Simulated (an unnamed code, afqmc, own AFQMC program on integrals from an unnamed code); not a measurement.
# What PBE and CCSDT(Q) cost for HfB

HfB has 2 atoms, and is taken here with a charge of +1 and with spin multiplicity 5, which need not be its ground state. A run at the CCSDT(Q)/def2-TZVPP level (87 basis functions) needed 12 s in the unnamed code, on one NVIDIA H100 GPU and 1 thread of an AMD EPYC 7R13 (Zen 3).

Neighbour distances: Hf–B 2.14 Å. Single points, computed with the unnamed code. Settings: unrestricted; core potential.

| Method | Basis | Energy (hartree) | Correlation energy (hartree) | Wall time | Hardware | Notes |
| --- | --- | --- | --- | --- | --- | --- |
| BLYP | def2-QZVPP (138 functions) | −72.34616 | – | 8.5 s | 1 × NVIDIA H100 + 2 threads, AMD EPYC 7R13 (Zen 3) |  |
| PBE | def2-QZVPP (138 functions) | −72.35157 | – | 9.0 s | 1 × NVIDIA H100 + 2 threads, AMD EPYC 7R13 (Zen 3) |  |
| B97M-V | def2-QZVPP (138 functions) | −72.38951 | – | 16 s | 1 × NVIDIA H100 + 2 threads, AMD EPYC 7R13 (Zen 3) |  |
| r²SCAN | def2-QZVPP (138 functions) | −72.37517 | – | 13 s | 1 × NVIDIA H100 + 2 threads, AMD EPYC 7R13 (Zen 3) |  |
| HF | def2-QZVPP (138 functions) | −71.74170 | – | 11 s | 1 thread, AMD EPYC 7R13 (Zen 3) |  |
| B3LYP | def2-QZVPP (138 functions) | −72.38576 | – | 5.5 s | 1 × NVIDIA H100 + 2 threads, AMD EPYC 7R13 (Zen 3) |  |
| PBE0 | def2-QZVPP (138 functions) | −72.32168 | – | 7.0 s | 1 × NVIDIA H100 + 2 threads, AMD EPYC 7R13 (Zen 3) |  |
| ωB97M-V | def2-QZVPP (138 functions) | −72.27128 | – | 13 s | 1 × NVIDIA H100 + 2 threads, AMD EPYC 7R13 (Zen 3) |  |
| B2PLYP | def2-QZVPP (138 functions) | −72.17228 | – | 5.5 s | 1 × NVIDIA H100 + 2 threads, AMD EPYC 7R13 (Zen 3) | 5 frozen orbitals |
| CCSD(T) | def2-QZVPP (138 functions) | −71.87742 | −0.13572 | 30 s | 1 × NVIDIA H100 + 2 threads, AMD EPYC 7R13 (Zen 3) | 5 frozen orbitals |
| CCSDT(Q) | def2-TZVPP (87 functions) | −71.87313 | −0.13312 | 12 s | 1 × NVIDIA H100 + 1 thread, AMD EPYC 7R13 (Zen 3) | 5 frozen orbitals |

No ratio to PBE/def2-QZVPP is drawn for the higher levels, because of different hardware or settings or searches for a lower state. The T1 diagnostic reaches 0.052, so coupled cluster is less dependable here than usual.

The geometry is the same as above. Single point, run with afqmc (an in-house AFQMC program). Settings: def2-TZVPP (87 functions); unrestricted; 6 correlated electrons; integrals made beforehand. AFQMC/CISD (phaseless, with the CISD trial state; statistical error 0.15 millihartree) result: energy −71.87030 hartree.

The CCSDT(Q)/def2-TZVPP run was launched with `dft run in.yaml --threads 1 --pin off --events-out ev --progress --plain --max-ram 16896MiB --backend cuda --devices 0, --max-vram 18GiB`.

Times are wall-clock times, each measured once on a host shared with other jobs, which makes it rough. Other jobs may have used the GPU too. The unnamed code was a development build of December 2026, and later builds may differ in speed. Unless noted, its times include a search for a lower state from other starts. The results hold for the settings shown, and need not be converged.
